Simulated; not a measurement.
# LiGeH3Te at 2 levels of theory: results, times and hardware

LiGeH3Te has 6 atoms, and is taken here as neutral and with spin multiplicity 1. A run at the r²SCAN-D4/def2-SVP level (82 basis functions) took 2.5 s, on 2 threads of an Intel Xeon at 2.7 GHz.

Neighbour distances include: Ge–Te 2.36 Å, Li–Te 2.70 Å, Li–Ge 2.74 Å, Ge–H 1.55 to 1.56 Å. Single points, computed with an electronic-structure code. Hardware for each run: 2 threads of an Intel Xeon at 2.7 GHz.

| Method | Basis | Energy (hartree) | Wall time | Notes |
| --- | --- | --- | --- | --- |
| r²SCAN-D4 | def2-SVP (82 functions) | −2354.11634 | 2.5 s | no search from other starts; core potential |
| HF | STO-3G (53 functions) | −8607.96599 | 0.89 s |  |

No ratio is drawn from the two times, since the runs differ in settings.

The r²SCAN-D4/def2-SVP run was launched with `dft run input.yaml --threads 2 --pin off --max-ram 4350MiB --events-out events.jsonl --progress --plain --runs-dir runs`.

Each time is the wall time of a single run on a host shared with other jobs, which makes it rough. The times of the program are those of a development build of December 2026. Unless noted, its times include a search for a lower state from other starts. Results belong to these settings; their convergence is not shown here.
